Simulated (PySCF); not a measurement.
# Timings for C3H5O3S: r²SCAN, HSE06 and more

C3H5O3S (SMILES O=S1(=O)CC[CH]O1) has 12 atoms, and is taken here as neutral and with spin multiplicity 2. A run at the HSE06/cc-pVDZ level (127 basis functions) finished in 33 s in PySCF, on 1 thread of an Arm Neoverse N1. Every run below took under five minutes.

Neighbour distances include: S–O 1.44 to 1.67 Å, C–S 1.79 Å, C–O 1.37 Å, C–C 1.50 to 1.52 Å. Single points, computed with PySCF 2.14.0 (with in-house routines). Settings: unrestricted; density fitting. Each run used 1 thread of an Arm Neoverse N1.
- r²SCAN-D3(BJ) (def2-SV(P), 112 functions): 37 s; energy −740.46861 hartree, dipole 4.71 D
- HSE06 (cc-pVDZ, 127 functions): 33 s; energy −740.60797 hartree, dipole 4.66 D
- M06-2X (def2-TZVP, 253 functions): 2.1 min; energy −741.10367 hartree, dipole 5.04 D

No ratio to r²SCAN-D3(BJ)/def2-SV(P) is drawn for HSE06/cc-pVDZ or M06-2X/def2-TZVP, since the runs differ in settings.

Each time is the wall time of a single run on a host shared with other jobs, which makes it rough. Results belong to these settings; their convergence is not shown here.
